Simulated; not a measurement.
# CH9BOSi3 at 3 levels of theory: results, times and hardware

CH9BOSi3 (SMILES B[Si]([SiH3])([SiH3])C=O) has 15 atoms, and is taken here as neutral and with spin multiplicity 1. A run at the CCSD(T)/def2-SVP level (141 basis functions) finished in 55 s, on 2 threads of an Intel Xeon at 2.5 GHz (Skylake/Cascade Lake). Every run below took under a minute.

Neighbour distances include: Si–Si 2.35 to 2.37 Å, Si–C 1.94 Å, B–Si 1.98 Å, C–O 1.21 Å. Single points, run with an electronic-structure code. Each run used 2 threads of an Intel Xeon at 2.5 GHz (Skylake/Cascade Lake).

| Method | Basis | Energy (hartree) | Correlation energy (hartree) | Wall time | Notes |
| --- | --- | --- | --- | --- | --- |
| MP2 | def2-TZVPP (345 functions) | −1010.33661 | −0.85987 | 46 s | 18 frozen orbitals |
| CCSD(T) | def2-SVP (141 functions) | −1009.80955 | −0.80270 | 55 s | 18 frozen orbitals |

No cost ratio is given, since the runs differ in settings.

Another geometry was used too. Neighbour distances include: Si–Si 2.35 to 2.36 Å, Si–C 1.92 Å, B–Si 1.94 Å, C–O 1.21 Å. Single point, run with an electronic-structure code. Settings: def2-SVP (141 functions); no search from other starts. r²SCAN-D4 took 9.1 s on 2 threads of an Intel Xeon at 2.5 GHz (Skylake/Cascade Lake). Result: energy −1011.45780 hartree, HOMO–LUMO gap 2.32 eV.

The CCSD(T)/def2-SVP run was launched with `dft run input.yaml --threads 2 --pin off --max-ram 5220MiB --events-out events.jsonl --progress --plain --runs-dir runs`.

Times are wall-clock times, each measured once on a shared host, where other jobs can slow it. The times of the program are those of a development build of December 2026. Unless noted, its times include a search for a lower state from other starts. Results belong to these settings; their convergence is not shown here.
